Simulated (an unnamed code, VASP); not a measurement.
# Timings for Cu3TlI4: r²SCAN

The system is a periodic cell of composition Cu3TlI4. A relaxation of cell and atoms at the r²SCAN+rVV10 level (8 atoms, 4×4×4 k mesh) needed 52 min in VASP, with 1 MPI rank on an Intel Xeon.

Starting cell: 8 atoms, edges of 6.444 Å, angles of 109.5°, 25.75 Å³ per atom. Relaxation of cell and atoms, run with VASP 6.6.1. Settings: plane waves to 660 eV with PAW (Cu, I, Tl_d); a 4×4×4 k mesh; no spin polarisation. r²SCAN+rVV10 took 52 min with 1 MPI rank on an Intel Xeon. Result: relaxed volume 27.32 Å³/atom, gap 0.05 eV.

The time of r²SCAN+rVV10 includes a first relaxation with PBE, which took 19 min.

Starting cell: 8 atoms, space group I-43m, edges of 7.384 Å, angles of 109.5°, 38.74 Å³ per atom. Relaxation of cell and atoms, computed with the unnamed code. Settings: plane waves to 420 eV with PAW; a 4×4×4 k mesh; no spin polarisation; PBEsol. Result: relaxed volume 25.75 Å³/atom, no gap.

Each step of the r²SCAN+rVV10 run was launched with `mpirun -np 1 vasp_std > vasp.out`.

Times are wall-clock times, each measured once on a host shared with other jobs, which makes it rough. Gaps are read on the k mesh, which can miss the band edges. The results hold for the settings shown, and need not be converged.
